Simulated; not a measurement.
# SiNHSO at 2 levels of theory: results, times and hardware

SiNHSO (SMILES N=S=[Si]=O) has 5 atoms, and is taken here as neutral and with spin multiplicity 3, which need not be its ground state. A run at the r²SCAN-D4/def2-SVP level (69 basis functions) finished in 3.9 s, on 1 thread of an Arm Neoverse V1.

Neighbour distances: Si–S 2.33 Å, N–S 1.56 Å, Si–O 1.51 Å, N–H 1.01 Å. Single points, computed with an electronic-structure code. Settings: unrestricted. Hardware for each run: 1 thread of an Arm Neoverse V1.
- r²SCAN-D4 (def2-SVP, 69 functions; no search from other starts): 3.9 s; energy −817.75286 hartree
- HF (STO-3G, 29 functions): 0.81 s; energy −806.82185 hartree

No cost ratio is given, since the runs differ in settings.

The r²SCAN-D4/def2-SVP run was launched with `dft run input.yaml --threads 1 --pin off --max-ram 2610MiB --events-out events.jsonl --progress --plain --runs-dir runs`.

Each time is the wall time of a single run on a shared host, where other jobs can slow it. The times of the program are those of a development build of December 2026. Unless noted, its times include a search for a lower state from other starts. Results belong to these settings; their convergence is not shown here.
